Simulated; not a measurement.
# What r²SCAN and CCSD(T) cost for C4H6BNO

C4H6BNO (SMILES Bc1ccoc1N) has 13 atoms, and is taken here as neutral and with spin multiplicity 1. A run at the CCSD(T)/def2-SVP level (128 basis functions) finished in 25 s, on 2 threads of an Intel Xeon at 2.7 GHz. Every run below took under a minute.

Neighbour distances include: C–O 1.35 to 1.40 Å, C–N 1.35 Å, C–C 1.36 to 1.46 Å, B–C 1.51 Å. Single points, run with an electronic-structure code. Each run used 2 threads of an Intel Xeon at 2.7 GHz.
- MP2 (def2-TZVPP, 301 functions; 7 frozen orbitals): 14 s; energy −310.21642 hartree, correlation energy −1.16747 hartree
- CCSD(T) (def2-SVP, 128 functions; 7 frozen orbitals): 25 s; energy −309.73079 hartree, correlation energy −1.03173 hartree

No ratio is drawn from the two times, since the runs differ in settings.

Another geometry was used too. Neighbour distances include: C–O 1.34 to 1.37 Å, C–N 1.36 Å, C–C 1.35 to 1.44 Å, B–C 1.51 Å. Single point, run with an electronic-structure code. Settings: def2-SVP (128 functions); no search from other starts. r²SCAN-D4 took 2.8 s on 2 threads of an Intel Xeon at 2.7 GHz. Result: energy −310.42859 hartree, HOMO–LUMO gap 3.36 eV.

The CCSD(T)/def2-SVP run was launched with `dft run input.yaml --threads 2 --pin off --max-ram 5220MiB --events-out events.jsonl --progress --plain --runs-dir runs`.

Each time is the wall time of a single run on a host shared with other jobs, which makes it rough. The times of the program are those of a development build of December 2026. Unless noted, its times include a search for a lower state from other starts. The results hold for the settings shown, and need not be converged.
